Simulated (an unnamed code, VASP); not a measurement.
# What HSE06 cost for CaBe2Ge2

The system is a crystal of composition CaBe2Ge2. A run at the HSE06 level (10 atoms, 3×3×1 k mesh) needed 14 min in VASP, with 1 MPI rank on an Intel Xeon Platinum 8375C (Ice Lake).

Starting cell: 10 atoms, space group P4/nmm, edges of 3.989, 3.989 and 9.843 Å, angles of 90°, 15.66 Å³ per atom. Relaxation of the atoms, computed with the unnamed code. Further output: DOS, populations and fields on a grid. Settings: plane waves to 500 eV with PAW; a 6×6×4 k mesh; no spin polarisation; started from an earlier run; r²SCAN. Result: no gap.

Another cell: 10 atoms, space group P4/nmm, edges of 4.011, 4.011 and 9.897 Å, angles of 90°, 15.92 Å³ per atom. Single point with forces and stress, run with VASP 6.6.1. Settings: plane waves to 520 eV with PAW (Be, Ca_sv, Ge_d); a 3×3×1 k mesh; no spin polarisation. HSE06 (PRECFOCK = Fast) took 14 min with 1 MPI rank on an Intel Xeon Platinum 8375C (Ice Lake). Result: no gap, pressure 1.4 GPa, largest force 2.106 eV/Å.

The forces show that the atoms are well away from equilibrium. The time of HSE06 includes a first step with PBE, which took 53 s.

Each step of the HSE06 run was launched with `mpirun -np 1 vasp_std > vasp.out`.

Each time is the wall time of a single run on a shared host, where other jobs can slow it. The unnamed code was a development build of December 2026. The 3×3×1 mesh is coarse, and a denser one would cost more. Results belong to these settings; their convergence is not shown here.
